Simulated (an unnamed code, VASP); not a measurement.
# Cd20Se12S8: PBEsol and HSE06

The system is an interface cell of composition Cd20Se12S8. A run at the HSE06 level (40 atoms, 3×4×1 k mesh) finished in 2.4 min in the unnamed code, on one NVIDIA H100 GPU and 4 threads of an AMD EPYC 7R13 (Zen 3).

Cell: 40 atoms, edges of 6.711, 4.124 and 37.737 Å, angles of 90°. Single point with forces, populations and analysis of states, run with the unnamed code. Settings: plane waves to 420 eV with PAW; a 3×4×1 k mesh; no spin polarisation. HSE06 took 2.4 min on one NVIDIA H100 GPU and 4 threads of an AMD EPYC 7R13 (Zen 3). Result: gap 1.60 eV, largest force 0.026 eV/Å.

The cell is the same as above. Single point with forces and stress, computed with VASP 6.6.1. Settings: plane waves to 400 eV with PAW (Cd, S, Se); a 4×6×1 k mesh; no spin polarisation. PBEsol result: gap 0.52 eV, largest force 0.018 eV/Å.

The HSE06 run was launched with `dft run in.yaml --threads 4 --pin off --max-ram 42750MiB --runs-dir r --events-out ev --progress --plain --backend cuda --devices 0, --max-vram 37GiB`.

Each time is the wall time of a single run on a host shared with other jobs, which makes it rough. Other jobs may have used the GPU too. The unnamed code was a development build of December 2026, and later builds may differ in speed. Gaps lie between the cell's highest filled and lowest empty level on the k mesh. The results hold for the settings shown, and need not be converged.
